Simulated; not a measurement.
# Timings for Zn32Se31: PBEsol and HSE06

The system is a supercell of composition Zn32Se31. A run at the HSE06 level (63 atoms, 1×1×1 shifted k mesh) finished in 40 s, on one NVIDIA GB200 GPU and 8 threads of an Arm Neoverse V2. Every run below took under a minute.

Cell: 63 atoms, edges of 11.267 Å, angles of 90°, 22.70 Å³ per atom. Single point with forces, populations and analysis of states, run with an electronic-structure code. Settings: plane waves to 420 eV with PAW; a 1×1×1 shifted k mesh; no spin polarisation; symmetry off. HSE06 took 40 s on one NVIDIA GB200 GPU and 8 threads of an Arm Neoverse V2. Result: gap 3.39 eV, largest force 0.093 eV/Å.

Starting cell: 63 atoms, edges of 11.267 Å, angles of 90°, 22.70 Å³ per atom. Its atoms' positions may differ from those above. Relaxation of the atoms, computed with an electronic-structure code. Further output: populations. Settings: plane waves to 420 eV with PAW; a 1×1×1 shifted k mesh; no spin polarisation; symmetry off. PBEsol took 8.6 s on one NVIDIA GB200 GPU and 8 threads of an Arm Neoverse V2. Result: gap 2.29 eV.

The HSE06 run was launched with `dft run in.yaml --threads 8 --pin off --max-ram 118750MiB --runs-dir r --events-out ev --progress --plain --backend cuda --devices 0, --max-vram 170GiB`.

Each time is the wall time of a single run on a shared host, where other jobs can slow it. Other jobs may have used the GPU too. The program was a development build of December 2026, and later builds may differ in speed. Gaps lie between the cell's highest filled and lowest empty level on the k mesh. The results hold for the settings shown, and need not be converged.
